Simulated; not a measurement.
# C19H14N2Se4: results and run times by method

C19H14N2Se4 (SMILES CN(C)c1ccc(-c2ccc(-c3ccc(-c4ccc(C#N)[se]4)[se]3)[se]2)[se]1) has 39 atoms, and is taken here as neutral and with spin multiplicity 1. A run at the PBE0-D4/def2-TZVP level (927 basis functions) needed 17 s, on one NVIDIA H100 GPU and 2 threads of an AMD EPYC 7R13 (Zen 3), building on an earlier run.

Neighbour distances: C–Se 1.88 to 1.90 Å, C–N 1.17 to 1.45 Å, C–C 1.39 to 1.43 Å, C–H 1.09 to 1.11 Å. Single points, computed with an electronic-structure code. Settings: def2-TZVP (927 functions); no search from other starts; density fitting; started from an earlier run. Hardware for each run: one NVIDIA H100 GPU and 2 threads of an AMD EPYC 7R13 (Zen 3).
- PBE-D4 (also forces): 9.5 s; energy −10446.00073 hartree, HOMO–LUMO gap 1.33 eV, dipole 13.58 D
- r²SCAN-D4: 11 s; energy −10447.92304 hartree, HOMO–LUMO gap 1.45 eV
- PBE0-D4 (also forces): 17 s; energy −10446.33377 hartree, HOMO–LUMO gap 2.51 eV, dipole 12.75 D

No ratio to PBE-D4 is drawn for r²SCAN-D4 or PBE0-D4, because of different settings or a start from an earlier run.

The PBE0-D4 run was launched with `dft run in.yaml --threads 2 --pin off --events-out ev --progress --plain --max-ram 32768MiB --backend cuda --devices 0, --max-vram 18GiB`.

Times are wall-clock times, each measured once on a shared host, where other jobs can slow it. Other jobs may have used the GPU too. The program was a development build of December 2026, and later builds may differ in speed. The results hold for the settings shown, and need not be converged.
